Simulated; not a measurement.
# How long does r²SCAN take for W9Si18?

The system is a slab of composition W9Si18. A relaxation of the atoms at the r²SCAN level (27 atoms, 11×4×1 k mesh) finished in 6.9 min, on 4 threads of an Intel Xeon 6975P-C (Granite Rapids). Every run below took under ten minutes.

Starting cell: 27 atoms, edges of 4.550, 4.550 and 32.265 Å, angles of 90°, 90° and 60.2°. Relaxation of the atoms, computed with an electronic-structure code. Settings: plane waves to 420 eV with PAW (an earlier set); a 7×7×1 k mesh; no spin polarisation. PBE took 2.9 min on 4 threads of an AMD EPYC 7R43 (Zen 3). Result: no gap.

Another structure of this composition, at the start: 27 atoms, edges of 3.211, 10.108 and 25.760 Å, angles of 90°. Relaxation of the atoms, computed with an electronic-structure code. Further output: fields on a grid. Settings: plane waves to 500 eV with PAW; an 11×4×1 k mesh; no spin polarisation. r²SCAN took 6.9 min on 4 threads of an Intel Xeon 6975P-C (Granite Rapids). Result: no gap.

The r²SCAN run was launched with `dft run input.yaml --threads 4 --pin off --max-ram 10240MiB --backend cpu --events-out ev --progress --plain --runs-dir out`.

Times are wall-clock times, each measured once on a shared host, where other jobs can slow it. The program was a development build of December 2026, and later builds may differ in speed. Results belong to these settings; their convergence is not shown here.
